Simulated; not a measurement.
C2H5B2: results and run times by method

C2H5B2 has 9 atoms, and is taken here with a charge of −1 and with spin multiplicity 1. A run at the r²SCAN-D4/def2-SVPD level (120 basis functions) needed 3.3 s, on 2 threads of an Arm Neoverse N1. Every run below took under ten seconds.

Neighbour distances include: C–C 1.37 Å, B–C 1.50 to 1.90 Å, B–B 1.69 Å, C–H 1.10 to 1.11 Å. Single points, run with an electronic-structure code. Each one ran with 2 threads of an Arm Neoverse N1.

Method     Basis                      Energy (hartree)  HOMO–LUMO gap (eV)  Wall time  Notes
r²SCAN-D4  def2-SVPD (120 functions)  −128.69562        4.43                3.3 s      no search from other starts
HF         STO-3G (25 functions)      −126.25727        –                   0.18 s

No cost ratio is given, since the runs differ in settings.

The r²SCAN-D4/def2-SVPD run was launched with:
    dft run input.yaml --threads 2 --pin off --max-ram 4350MiB --events-out events.jsonl --progress --plain --runs-dir runs

Times are wall-clock times, each measured once on a host shared with other jobs, which makes it rough. The times of the program are those of a development build of December 2026. Unless noted, its times include a search for a lower state from other starts. Results belong to these settings; their convergence is not shown here.
